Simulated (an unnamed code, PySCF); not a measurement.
# C3H9BO: results and run times by method

C3H9BO (SMILES [BH3-][O+]=C(C)C) has 14 atoms, and is taken here as neutral and with spin multiplicity 1. A run at the CCSD(T)/def2-TZVPP level (281 basis functions) needed 5.6 min in the unnamed code, on 4 threads of an Intel Xeon at 2.5 GHz.

Neighbour distances include: C–O 1.23 Å, B–O 1.59 Å, C–C 1.48 Å, C–H 1.09 to 1.10 Å. Single points, computed with the unnamed code.

| Method | Basis | Energy (hartree) | Correlation energy (hartree) | HOMO–LUMO gap (eV) | Dipole (D) | Wall time | Hardware | Notes |
| --- | --- | --- | --- | --- | --- | --- | --- | --- |
| LDA | def2-TZVPP (281 functions) | −217.91056 | – | 3.32 | – | 7.6 s | 4 threads, Intel Xeon at 2.5 GHz |  |
| revPBE-D4 | def2-TZVPP (281 functions) | −219.83719 | – | 3.46 | – | 11 s | 4 threads, Intel Xeon at 2.5 GHz |  |
| B97M-V | def2-TZVPP (281 functions) | −219.87005 | – | 4.06 | – | 25 s | 4 threads, Intel Xeon at 2.5 GHz |  |
| r²SCAN-D4 | def2-TZVPP (281 functions) | −219.74795 | – | 3.90 | 6.26 | 15 s | 4 threads, Intel Xeon at 2.5 GHz | also forces |
| HSE06-D4 | def2-TZVPP (281 functions) | −219.60152 | – | 5.03 | – | 13 s | 4 threads, Intel Xeon at 2.5 GHz |  |
| PBE0-D4 | def2-TZVPP (281 functions) | −219.61525 | – | 5.82 | – | 12 s | 4 threads, Intel Xeon at 2.5 GHz |  |
| r²SCAN0-D4 | def2-TZVPP (281 functions) | −219.72412 | – | 6.13 | – | 17 s | 4 threads, Intel Xeon at 2.5 GHz |  |
| PBE-QIDH | def2-TZVPP (281 functions) | −219.57607 | – | – | – | 21 s | 4 threads, Intel Xeon at 2.5 GHz | 5 frozen orbitals |
| MP2 | def2-QZVPP (555 functions) | −219.39403 | −0.92981 | – | – | 84 s | 4 threads, Intel Xeon at 2.5 GHz | 5 frozen orbitals |
| RPA@PBE | def2-TZVPP (281 functions) | −219.86303 | −1.46869 | – | – | 15 s | 4 threads, Intel Xeon at 2.5 GHz | 5 frozen orbitals |
| CCSD(T) | cc-pV(T+d)Z (276 functions) | −219.40688 | −0.96017 | – | – | 6.0 s | 1 × NVIDIA H100 + 2 threads, AMD EPYC 7R13 (Zen 3) | 5 frozen orbitals |
| CCSD(T) | def2-TZVPP (281 functions) | −219.41167 | −0.95801 | – | – | 5.6 min | 4 threads, Intel Xeon at 2.5 GHz | 5 frozen orbitals |

With matching settings and hardware, PBE-QIDH/def2-TZVPP took about 0.86 times as long as B97M-V/def2-TZVPP, RPA@PBE/def2-TZVPP about 0.59 times and CCSD(T)/def2-TZVPP about 14 times. A ratio under one can come from fewer iterations or a quieter host. No ratio to B97M-V/def2-TZVPP is drawn for the other higher levels, because of different hardware or settings or possibly different loads on the hosts.

Another geometry was used too. Neighbour distances include: C–O 1.24 Å, B–O 1.58 Å, C–C 1.48 to 1.49 Å, C–H 1.10 Å. NMR calculations, run with PySCF 2.14.0 (with in-house routines). Settings: pcSseg-1 (130 functions); density fitting. Each one ran with 1 thread of an AMD EPYC.

| Method | Mean C shielding (ppm) | Mean H shielding (ppm) | HOMO–LUMO gap (eV) | Notes |
| --- | --- | --- | --- | --- |
| KT2 | 93.7 | 28.42 | 3.48 |  |
| PBE0 | 88.1 | 28.52 | 5.71 | also field gradients and fields on a grid |

The CCSD(T)/def2-TZVPP run was launched with `dft run in.yaml --threads 4 --pin off --events-out ev --progress --plain --max-ram 10444MiB`.

Times are wall-clock times, each measured once on a shared host, where other jobs can slow it. Other jobs may have used the GPU too. The unnamed code was a development build of December 2026, and later builds may differ in speed. Unless noted, its times include a search for a lower state from other starts. Results belong to these settings; their convergence is not shown here.
